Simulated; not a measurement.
# C4H3F7: results and run times by method

C4H3F7 (SMILES FCC(F)(C(F)F)C(F)(F)F) has 14 atoms, and is taken here as neutral and with spin multiplicity 1. A run at the CCSD(T)/def2-TZVPP level (383 basis functions) finished in 36 s, on one NVIDIA H100 GPU and 4 threads of an AMD EPYC 7R13 (Zen 3).

Neighbour distances: C–F 1.32 to 1.37 Å, C–C 1.52 to 1.54 Å, C–H 1.09 Å. Single points, computed with an electronic-structure code. Hardware for each run: one NVIDIA H100 GPU and 4 threads of an AMD EPYC 7R13 (Zen 3).

| Method | Basis | Energy (hartree) | Correlation energy (hartree) | HOMO–LUMO gap (eV) | Dipole (D) | Wall time | Notes |
| --- | --- | --- | --- | --- | --- | --- | --- |
| LDA | def2-TZVPP (383 functions) | −847.69953 | – | 7.80 | – | 2.6 s |  |
| revPBE-D4 | def2-TZVPP (383 functions) | −853.24660 | – | 8.02 | – | 2.5 s |  |
| B97M-V | def2-TZVPP (383 functions) | −853.25555 | – | 8.97 | – | 5.5 s |  |
| r²SCAN-D4 | def2-TZVPP (383 functions) | −853.13905 | – | 8.73 | 1.47 | 4.2 s | also forces |
| BHLYP-D4 | def2-TZVPP (383 functions) | −853.16583 | – | 13.81 | – | 2.4 s |  |
| HSE06-D4 | def2-TZVPP (383 functions) | −852.63488 | – | 10.16 | – | 2.8 s |  |
| PBE0-D4 | def2-TZVPP (383 functions) | −852.67126 | – | 10.96 | – | 4.3 s |  |
| B2PLYP | def2-TZVPP (383 functions) | −852.99931 | – | – | – | 3.7 s | 11 frozen orbitals |
| MP2 | def2-QZVPP (717 functions) | −852.27797 | −2.58660 | – | – | 4.1 s | 11 frozen orbitals |
| RPA@PBE | def2-TZVPP (383 functions) | −853.10037 | −3.58466 | – | – | 4.0 s | 11 frozen orbitals |
| CCSD(T) | def2-TZVPP (383 functions) | −852.13208 | −2.47666 | – | – | 36 s | 11 frozen orbitals |

No ratio to LDA/def2-TZVPP is drawn for the higher levels, because of different settings or a GPU on a shared host.

The CCSD(T)/def2-TZVPP run was launched with `dft run in.yaml --threads 4 --pin off --events-out ev --progress --plain --max-ram 41984MiB --backend cuda --devices 0, --max-vram 37GiB`.

Times are wall-clock times, each measured once on a host shared with other jobs, which makes it rough. Other jobs may have used the GPU too. The program was a development build of December 2026, and later builds may differ in speed. Unless noted, its times include a search for a lower state from other starts. Results belong to these settings; their convergence is not shown here.
